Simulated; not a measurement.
# Timings for SbO2: LDA and r²SCAN

The system is a crystal of composition SbO2. A relaxation of cell and atoms at the r²SCAN level (12 atoms, 4×4×4 k mesh) took 1.7 min, on 2 threads of an Intel Xeon Platinum 8488C (Sapphire Rapids). Every run below took under five minutes.

Starting cell: 12 atoms, space group P4_2/mnm, edges of 5.736 Å, angles of 112.2°, 108.1° and 108.1°, 12.08 Å³ per atom. Relaxation of cell and atoms, computed with an electronic-structure code. Settings: plane waves to 500 eV with PAW; a 4×4×4 k mesh; no spin polarisation. r²SCAN took 1.7 min on 2 threads of an Intel Xeon Platinum 8488C (Sapphire Rapids). Result: relaxed volume 13.68 Å³/atom, gap 0.51 eV.

Starting cell: 12 atoms, space group Imma, edges of 5.974 Å, angles of 115.2°, 106.3° and 107.1°, 13.57 Å³ per atom. Relaxation of cell and atoms, run with an electronic-structure code. Settings: plane waves to 420 eV with PAW; an 8×8×8 k mesh; no spin polarisation. LDA took 2.9 min on 2 threads of an AMD EPYC 7R43 (Zen 3). Result: relaxed volume 13.55 Å³/atom, gap 0.48 eV.

The r²SCAN run was launched with `dft run input.yaml --threads 2 --pin off --max-ram 5120MiB --backend cpu --events-out ev --progress --plain --runs-dir out`.

Times are wall-clock times, each measured once on a shared host, where other jobs can slow it. The program was a development build of December 2026, and later builds may differ in speed. Gaps are read on the k mesh, which can miss the band edges. Results belong to these settings; their convergence is not shown here.
